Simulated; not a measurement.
# InSiOBrF: results and run times by method

InSiOBrF (SMILES F[Si]1[O][In]<-[Br]1) has 5 atoms, and is taken here as neutral and with spin multiplicity 2. A run at the r²SCAN-D4/def2-SVP level (104 basis functions) finished in 4.2 s, on 2 threads of an Intel Xeon Platinum 8259CL (Cascade Lake). Every run below took under ten seconds.

Neighbour distances include: In–Br 2.92 Å, In–O 2.30 Å, Si–Br 2.47 Å, Si–F 1.62 Å. Single points, run with an electronic-structure code. Settings: unrestricted. Each run used 2 threads of an Intel Xeon Platinum 8259CL (Cascade Lake).
- r²SCAN-D4 (def2-SVP, 104 functions; no search from other starts; core potential): 4.2 s; energy −3228.42502 hartree
- HF (STO-3G, 64 functions): 6.3 s; energy −8685.06515 hartree

No ratio is drawn from the two times, since the runs differ in settings.

The r²SCAN-D4/def2-SVP run was launched with `dft run input.yaml --threads 2 --pin off --max-ram 4350MiB --events-out events.jsonl --progress --plain --runs-dir runs`.

Each time is the wall time of a single run on a host shared with other jobs, which makes it rough. The times of the program are those of a development build of December 2026. Unless noted, its times include a search for a lower state from other starts. The results hold for the settings shown, and need not be converged.
